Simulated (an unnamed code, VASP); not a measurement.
# The cost of calculations on K2ZnS2

The system is a crystal of composition K2ZnS2. A relaxation of cell and atoms at the r²SCAN+rVV10 level (10 atoms, 4×4×4 k mesh) needed 58 s in the unnamed code, on 4 threads of an Arm Neoverse V2.

Starting cell: 10 atoms, space group Cmcm, edges of 7.679, 7.679 and 5.096 Å, angles of 90°, 90° and 122.9°, 25.22 Å³ per atom. Relaxation of cell and atoms, computed with the unnamed code. Further output: fields on a grid. Settings: plane waves to 500 eV with PAW; a 4×4×4 k mesh; no spin polarisation. r²SCAN+rVV10 took 58 s on 4 threads of an Arm Neoverse V2. Result: relaxed volume 25.18 Å³/atom, gap 1.16 eV.

Starting cell: 10 atoms, space group Cmcm, edges of 7.748, 7.748 and 5.685 Å, angles of 90°, 90° and 129.9°, 26.18 Å³ per atom. Relaxation of cell and atoms, computed with VASP 6.6.1. Settings: plane waves to 500 eV with PAW (K_sv, S, Zn); a 4×4×4 k mesh; no spin polarisation; PBEsol. Result: relaxed volume 25.28 Å³/atom, gap 0.83 eV.

The r²SCAN+rVV10 run was launched with `dft run input.yaml --threads 4 --pin off --max-ram 4608MiB --backend cpu --events-out ev --progress --plain --runs-dir out`.

Each time is the wall time of a single run on a host shared with other jobs, which makes it rough. The unnamed code was a development build of December 2026, and later builds may differ in speed. Gaps are read on the k mesh, which can miss the band edges. Results belong to these settings; their convergence is not shown here.
